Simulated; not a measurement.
# CBrCl2: results and run times by method

CBrCl2 (SMILES Cl[C+](Cl)Br) has 4 atoms, and is taken here with a charge of +1 and with spin multiplicity 1. A run at the CCSD(T)/def2-TZVPP level (163 basis functions) took 19 s, on 2 threads of an Arm Neoverse V2.

Neighbour distances: C–Br 1.80 Å, C–Cl 1.64 Å. Single points, computed with an electronic-structure code. Settings: def2-TZVPP (163 functions). Each one ran with 2 threads of an Arm Neoverse V2.

| Method | Energy (hartree) | Correlation energy (hartree) | HOMO–LUMO gap (eV) | Wall time | Notes |
| --- | --- | --- | --- | --- | --- |
| PBE-D4 | −3531.55992 | – | – | 1.7 s |  |
| r²SCAN-D4 | −3532.25527 | – | – | 4.7 s |  |
| B3LYP-D4 | −3532.40792 | – | – | 2.8 s |  |
| PBE0-D4 | −3531.70831 | – | 4.94 | 3.1 s |  |
| ωB97M-V | −3532.14759 | – | – | 9.0 s |  |
| CCSD(T) | −3529.83518 | −0.86902 | – | 19 s | 20 frozen orbitals |

At the same numerical settings on the same kind of machine, r²SCAN-D4 took about 2.7 times as long as PBE-D4, ωB97M-V about 5.3 times and CCSD(T) about 11 times.

Neighbour distances at the start: C–Br 1.82 Å, C–Cl 1.67 Å. Geometry optimisations, run with an electronic-structure code. Hardware for each run: 1 thread of an Arm Neoverse V2.

| Method | Basis | Energy (hartree) | Correlation energy (hartree) | Wall time |
| --- | --- | --- | --- | --- |
| PBE0-D4 | def2-SVP (82 functions) | −3531.02960 | – | 14 s |
| MP2 | def2-TZVP | −3529.75990 | −0.79389 | 55 s |

No ratio is drawn from the two times, since the runs differ in settings.

The CCSD(T)/def2-TZVPP run was launched with `dft run in.yaml --threads 2 --pin off --events-out ev --progress --plain --max-ram 4352MiB`.

Each time is the wall time of a single run on a host shared with other jobs, which makes it rough. The program was a development build of December 2026, and later builds may differ in speed. Unless noted, its times include a search for a lower state from other starts. Results belong to these settings; their convergence is not shown here.
